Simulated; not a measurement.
# SnH5O at 6 levels of theory: results, times and hardware

SnH5O has 7 atoms, and is taken here with a charge of +1 and with spin multiplicity 1. A run at the CCSD(T)/def2-TZVPP level (151 basis functions) finished in 11 s, on 2 threads of an Intel Xeon 6975P-C (Granite Rapids). Every run below took under a minute.

Neighbour distances: Sn–O 1.90 Å, Sn–H 1.68 Å, O–H 0.96 Å, H–H 0.76 Å. No bond of normal length joins SnH3O and H2, which come within 2.41 Å. Single points, run with an electronic-structure code. Settings: def2-TZVPP (151 functions); core potential. Each one ran with 2 threads of an Intel Xeon 6975P-C (Granite Rapids).

| Method | Energy (hartree) | Correlation energy (hartree) | HOMO–LUMO gap (eV) | Wall time | Notes |
| --- | --- | --- | --- | --- | --- |
| PBE-D4 | −292.15095 | – | – | 0.80 s |  |
| r²SCAN-D4 | −292.28054 | – | – | 1.3 s |  |
| B3LYP-D4 | −292.32431 | – | – | 1.1 s |  |
| PBE0-D4 | −292.15974 | – | 7.30 | 1.1 s |  |
| ωB97M-V | −292.14887 | – | – | 2.9 s |  |
| CCSD(T) | −291.46743 | −0.61506 | – | 11 s | 5 frozen orbitals |

With matching settings and hardware, ωB97M-V took about 2.2 times as long as r²SCAN-D4, and CCSD(T) about 8.1 times.

The CCSD(T) run was launched with `dft run in.yaml --threads 2 --pin off --events-out ev --progress --plain --max-ram 4352MiB`.

Times are wall-clock times, each measured once on a host shared with other jobs, which makes it rough. The program was a development build of December 2026, and later builds may differ in speed. Unless noted, its times include a search for a lower state from other starts. The results hold for the settings shown, and need not be converged.
